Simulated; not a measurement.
Timings for CH6FNSiTe: PBE, CCSD(T) and more

CH6FNSiTe (SMILES NC([TeH])[SiH2]F) has 11 atoms, and is taken here as neutral and with spin multiplicity 1. A run at the CCSD(T)/def2-TZVPP level (269 basis functions) needed 22 s, on one NVIDIA H100 GPU and 2 threads of an AMD EPYC 7R13 (Zen 3). Every run below took under five minutes.

Neighbour distances include: C–Te 2.25 Å, Si–F 1.60 Å, Si–C 1.87 Å, C–N 1.41 Å. Single points, run with an electronic-structure code. Settings: core potential.

Method     Basis                       Energy (hartree)  Correlation energy (hartree)  HOMO–LUMO gap (eV)  Dipole (D)  Wall time  Hardware                                            Notes
PBE-D4     def2-TZVPP (269 functions)  −753.60981        –                             3.47                1.85        5.5 s      2 threads, AMD EPYC 7R13 (Zen 3)                    also forces
r²SCAN-D4  def2-TZVPP (269 functions)  −753.96081        –                             3.89                1.80        9.1 s      2 threads, AMD EPYC 7R13 (Zen 3)                    also forces
B3LYP-D4   def2-TZVPP (269 functions)  −754.10671        –                             4.87                1.79        12 s       2 threads, AMD EPYC 7R13 (Zen 3)                    also forces
PBE0-D4    def2-TZVPP (269 functions)  −753.66336        –                             5.31                –           7.5 s      2 threads, AMD EPYC 7R13 (Zen 3)
ωB97M-V    def2-TZVPP (269 functions)  −753.85284        –                             9.19                1.77        25 s       2 threads, AMD EPYC 7R13 (Zen 3)                    also forces
B2PLYP     def2-TZVPP (269 functions)  −753.54340        –                             –                   –           16 s       2 threads, AMD EPYC 7R13 (Zen 3)                    12 frozen orbitals
MP2        def2-QZVPP (503 functions)  −752.80057        −1.45458                      –                   –           29 s       1 × NVIDIA H100 + 2 threads, AMD EPYC 7R13 (Zen 3)  12 frozen orbitals
CCSD(T)    def2-TZVPP (269 functions)  −752.60744        −1.28200                      –                   –           22 s       1 × NVIDIA H100 + 2 threads, AMD EPYC 7R13 (Zen 3)  12 frozen orbitals

On like hardware and at like settings, ωB97M-V/def2-TZVPP took about 2.7 times as long as r²SCAN-D4/def2-TZVPP. No ratio to r²SCAN-D4/def2-TZVPP is drawn for some of the others, since the runs differ in hardware or settings. A busy host probably lengthened the runs of MP2/def2-QZVPP and CCSD(T)/def2-TZVPP.

Neighbour distances at the start include: C–Te 2.36 Å, Si–F 1.65 Å, Si–C 1.89 Å, C–N 1.40 Å. Geometry optimisation, computed with an electronic-structure code. Settings: def2-TZVP (216 functions); core potential. PBE0-D4 took 85 s on one NVIDIA H100 GPU and 2 threads of an AMD EPYC 7R13 (Zen 3). Result: energy −753.66052 hartree, dipole 1.85 D.

The CCSD(T)/def2-TZVPP run was launched with:
    dft run in.yaml --threads 2 --pin off --events-out ev --progress --plain --max-ram 32768MiB --backend cuda --devices 0, --max-vram 18GiB

Times are wall-clock times, each measured once on a host shared with other jobs, which makes it rough. Other jobs may have used the GPU too. The program was a development build of December 2026, and later builds may differ in speed. Unless noted, its times include a search for a lower state from other starts. The results hold for the settings shown, and need not be converged.
